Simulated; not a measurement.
# Mo32S63 at 2 levels of theory: results, times and hardware

The system is a supercell of composition Mo32S63 with a charge of +2 per cell. A run at the HSE06 level (95 atoms, 1×1×1 shifted k mesh) took 55 s, on one NVIDIA H100 GPU and 4 threads of an AMD EPYC 7R13 (Zen 3). Every run below took under a minute.

Cell: 95 atoms, edges of 12.489, 12.489 and 12.083 Å, angles of 90°, 90° and 120°, 17.18 Å³ per atom. Single points with forces, computed with an electronic-structure code. Settings: a 1×1×1 shifted k mesh; no spin polarisation. Each run used one NVIDIA H100 GPU and 4 threads of an AMD EPYC 7R13 (Zen 3).
- r²SCAN (plane waves to 500 eV with PAW (an earlier set)): 4.5 s; gap 0.06 eV, largest force 0.221 eV/Å
- HSE06 (plane waves to 420 eV with PAW (an earlier set)): 55 s; gap 0.43 eV, largest force 0.565 eV/Å

No cost ratio is given, since the runs differ in settings.

Each time is the wall time of a single run on a shared host, where other jobs can slow it. Other jobs may have used the GPU too. The program was a development build of December 2026, and later builds may differ in speed. Gaps lie between the cell's highest filled and lowest empty level on the k mesh. The results hold for the settings shown, and need not be converged.
